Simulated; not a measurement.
K2PdH4: results and run times by method

The system is a crystal of composition K2PdH4. A relaxation of cell and atoms at the r²SCAN level (7 atoms, 6×6×6 k mesh) finished in 27 s, on 1 thread of an Intel Xeon Platinum 8488C (Sapphire Rapids).

Starting cell: 7 atoms, space group I4/mmm, edges of 5.604 Å, angles of 117.3°, 117.3° and 94.8°, 18.44 Å³ per atom. Relaxations of cell and atoms, run with an electronic-structure code. Settings: a 6×6×6 k mesh; no spin polarisation.

Method  Basis        Relaxed volume (Å³/atom)  Gap (eV)  Wall time  Hardware
PBE     PAW, 420 eV  19.21                     2.68      24 s       1 thread, Arm Neoverse V1
r²SCAN  PAW, 500 eV  18.50                     3.05      27 s       1 thread, Intel Xeon Platinum 8488C (Sapphire Rapids)

No ratio is drawn from the two times, since the runs differ in hardware and settings.

The r²SCAN run was launched with:
    dft run input.yaml --threads 1 --pin off --max-ram 2560MiB --backend cpu --events-out ev --progress --plain --runs-dir out

Times are wall-clock times, each measured once on a host shared with other jobs, which makes it rough. The program was a development build of December 2026, and later builds may differ in speed. Gaps are read on the k mesh, which can miss the band edges. The results hold for the settings shown, and need not be converged.
